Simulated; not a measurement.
# Timings for GeH4OCl2: PBE and B3LYP

GeH4OCl2 has 8 atoms, and is taken here as neutral and with spin multiplicity 1. A geometry optimisation at the B3LYP-D4/def2-SVP level (102 basis functions) needed 11 s, on 2 threads of an AMD EPYC 9R45 (Zen 5). Every run below took under a minute.

Neighbour distances at the start: Ge–Cl 2.16 to 2.21 Å, Ge–H 1.53 to 1.54 Å, O–H 0.97 to 0.98 Å. No bond of normal length joins GeH2Cl2 and H2O, which come within 2.57 Å. Geometry optimisation, run with an electronic-structure code. Settings: def2-SVP (102 functions). B3LYP-D4 took 11 s on 2 threads of an AMD EPYC 9R45 (Zen 5). Result: energy −3074.58358 hartree, dipole 1.18 D.

Neighbour distances at the start: Ge–Cl 2.18 to 2.21 Å, Ge–H 1.53 to 1.55 Å, O–H 0.98 to 0.99 Å. No bond of normal length joins GeH2Cl2 and H2O, which come within 2.57 Å. Geometry optimisation, run with an electronic-structure code. Settings: def2-mTZVP (116 functions). PBE took 8.0 s on 4 threads of an Intel Xeon Platinum 8259CL (Cascade Lake). Result: energy −3074.37826 hartree, dipole 0.86 D.

The B3LYP-D4/def2-SVP run was launched with `dft run input.yaml --threads 2 --pin off --max-ram 3072MiB --backend cpu --events-out ev --progress --plain --runs-dir out`.

Each time is the wall time of a single run on a host shared with other jobs, which makes it rough. The program was a development build of December 2026, and later builds may differ in speed. Unless noted, its times include a search for a lower state from other starts. Results belong to these settings; their convergence is not shown here.
